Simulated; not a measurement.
# The cost of calculations on SnPH2O

SnPH2O (SMILES [O]1[PH2+][Sn]1) has 5 atoms, and is taken here with a charge of +1 and with spin multiplicity 1. A run at the CCSD(T)/def2-TZVPP level (151 basis functions) needed 91 s, on 1 thread of an Intel Xeon at 2.5 GHz (Skylake/Cascade Lake). Every run below took under five minutes.

Neighbour distances: Sn–P 2.95 Å, Sn–O 2.01 Å, P–O 1.72 Å, P–H 1.45 to 1.49 Å. Single points, run with an electronic-structure code. Settings: core potential. Each one ran with 1 thread of an Intel Xeon at 2.5 GHz (Skylake/Cascade Lake).

| Method | Basis | Energy (hartree) | Correlation energy (hartree) | HOMO–LUMO gap (eV) | Wall time | Notes |
| --- | --- | --- | --- | --- | --- | --- |
| PBE0 | def2-TZVPD (157 functions) | −631.67084 | – | 3.94 | 16 s | also forces |
| CCSD(T) | def2-TZVPP (151 functions) | −630.64524 | −0.71429 | – | 91 s | 10 frozen orbitals |

No cost ratio is given, since the runs differ in settings.

Another geometry was used too. Neighbour distances: Sn–P 2.96 Å, Sn–O 2.04 Å, P–O 1.71 Å, P–H 1.41 Å. Single point, computed with an electronic-structure code. Settings: def2-SVP (68 functions); no search from other starts; core potential. r²SCAN-D4 took 5.1 s on 1 thread of an Intel Xeon at 2.5 GHz (Skylake/Cascade Lake). Result: energy −631.66530 hartree, HOMO–LUMO gap 2.16 eV.

A busy host probably lengthened the run of r²SCAN-D4.

The CCSD(T)/def2-TZVPP run was launched with `dft run input.yaml --threads 1 --pin off --max-ram 2610MiB --events-out events.jsonl --progress --plain --runs-dir runs`.

Times are wall-clock times, each measured once on a shared host, where other jobs can slow it. The times of the program are those of a development build of December 2026. Unless noted, its times include a search for a lower state from other starts. Results belong to these settings; their convergence is not shown here.
